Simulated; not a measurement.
# How long does CCSD(T) take for C5H5BrN2?

C5H5BrN2 (SMILES C=Cc1[nH]ncc1Br) has 13 atoms, and is taken here as neutral and with spin multiplicity 1. A run at the CCSD(T)/def2-SVP level (155 basis functions) took 4.6 min, on 2 threads of an AMD EPYC (Zen 3). Every run below took under five minutes.

Neighbour distances include: C–Br 1.88 Å, N–N 1.34 Å, C–N 1.33 to 1.37 Å, C–C 1.34 to 1.45 Å. Single points, computed with an electronic-structure code. Each run used 2 threads of an AMD EPYC (Zen 3).

| Method | Basis | Energy (hartree) | Correlation energy (hartree) | Wall time | Notes |
| --- | --- | --- | --- | --- | --- |
| MP2 | def2-TZVPP (335 functions) | −2875.09301 | −1.47373 | 69 s | 16 frozen orbitals |
| CCSD(T) | def2-SVP (155 functions) | −2874.26336 | −1.29702 | 4.6 min | 16 frozen orbitals |

No ratio is drawn from the two times, since the runs differ in settings.

Another geometry was used too. Neighbour distances include: C–Br 1.88 Å, N–N 1.33 Å, C–N 1.32 to 1.36 Å, C–C 1.33 to 1.44 Å. Single point, run with an electronic-structure code. Settings: def2-SVP (155 functions); no search from other starts. r²SCAN-D4 took 8.4 s on 2 threads of an AMD EPYC (Zen 3). Result: energy −2876.44530 hartree, HOMO–LUMO gap 3.99 eV.

The CCSD(T)/def2-SVP run was launched with `dft run input.yaml --threads 2 --pin off --max-ram 5220MiB --events-out events.jsonl --progress --plain --runs-dir runs`.

Times are wall-clock times, each measured once on a host shared with other jobs, which makes it rough. The times of the program are those of a development build of December 2026. Unless noted, its times include a search for a lower state from other starts. Results belong to these settings; their convergence is not shown here.
